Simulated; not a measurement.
# How long does CCSD(T) take for ZnSiNH4O?

ZnSiNH4O has 8 atoms, and is taken here with a charge of +1 and with spin multiplicity 1. A run at the CCSD(T)/def2-SVP level (97 basis functions) needed 4.8 s, on 2 threads of an Intel Xeon 6975P-C (Granite Rapids). Every run below took under ten seconds.

Neighbour distances include: Zn–O 1.83 Å, Si–O 1.60 Å, Si–N 2.08 Å, Zn–H 1.51 Å. Single points, computed with an electronic-structure code. Each run used 2 threads of an Intel Xeon 6975P-C (Granite Rapids).

| Method | Basis | Energy (hartree) | Correlation energy (hartree) | HOMO–LUMO gap (eV) | Wall time | Notes |
| --- | --- | --- | --- | --- | --- | --- |
| PBE0 | def2-TZVPD (207 functions) | −2200.63994 | – | 5.67 | 3.9 s | also forces |
| MP2 | def2-TZVPP (224 functions) | −2199.67862 | −1.38465 | – | 3.3 s | 12 frozen orbitals |
| CCSD(T) | def2-SVP (97 functions) | −2198.62062 | −0.83555 | – | 4.8 s | 12 frozen orbitals |

No ratio to PBE0/def2-TZVPD is drawn for MP2/def2-TZVPP or CCSD(T)/def2-SVP, since the runs differ in settings.

Another geometry was used too. Neighbour distances include: Zn–O 1.80 Å, Si–O 1.54 Å, Si–N 2.16 Å, Zn–H 1.45 Å. Single point, computed with an electronic-structure code. Settings: def2-SVP (97 functions); no search from other starts. r²SCAN-D4 took 0.86 s on 2 threads of an Intel Xeon 6975P-C (Granite Rapids). Result: energy −2200.52380 hartree.

The CCSD(T)/def2-SVP run was launched with `dft run input.yaml --threads 2 --pin off --max-ram 4350MiB --events-out events.jsonl --progress --plain --runs-dir runs`.

Times are wall-clock times, each measured once on a host shared with other jobs, which makes it rough. The times of the program are those of a development build of December 2026. Unless noted, its times include a search for a lower state from other starts. Results belong to these settings; their convergence is not shown here.
